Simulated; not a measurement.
# The cost of calculations on C4H2FN3

C4H2FN3 (SMILES N#Cc1[nH]cnc1F) has 10 atoms, and is taken here as neutral and with spin multiplicity 1. A run at the CCSD(T)/def2-SVP level (122 basis functions) took 48 s, on 2 threads of an Intel Xeon at 2.5 GHz (Skylake/Cascade Lake). Every run below took under a minute.

Neighbour distances include: C–F 1.31 Å, C–N 1.16 to 1.39 Å, C–C 1.39 to 1.41 Å, N–H 1.01 Å. Single points, run with an electronic-structure code. Each one ran with 2 threads of an Intel Xeon at 2.5 GHz (Skylake/Cascade Lake).

| Method | Basis | Energy (hartree) | Correlation energy (hartree) | Wall time | Notes |
| --- | --- | --- | --- | --- | --- |
| MP2 | def2-TZVPP (276 functions) | −416.99511 | −1.43947 | 29 s | 8 frozen orbitals |
| CCSD(T) | def2-SVP (122 functions) | −416.29993 | −1.22914 | 48 s | 8 frozen orbitals |

No ratio is drawn from the two times, since the runs differ in settings.

Another geometry was used too. Neighbour distances include: C–F 1.32 Å, C–N 1.15 to 1.38 Å, C–C 1.39 to 1.40 Å, N–H 1.01 Å. Single point, computed with an electronic-structure code. Settings: def2-SVP (122 functions); no search from other starts. r²SCAN-D4 took 4.2 s on 2 threads of an Intel Xeon at 2.5 GHz (Skylake/Cascade Lake). Result: energy −417.17060 hartree, HOMO–LUMO gap 4.64 eV.

The CCSD(T)/def2-SVP run was launched with `dft run input.yaml --threads 2 --pin off --max-ram 5220MiB --events-out events.jsonl --progress --plain --runs-dir runs`.

Each time is the wall time of a single run on a host shared with other jobs, which makes it rough. The times of the program are those of a development build of December 2026. Unless noted, its times include a search for a lower state from other starts. The results hold for the settings shown, and need not be converged.
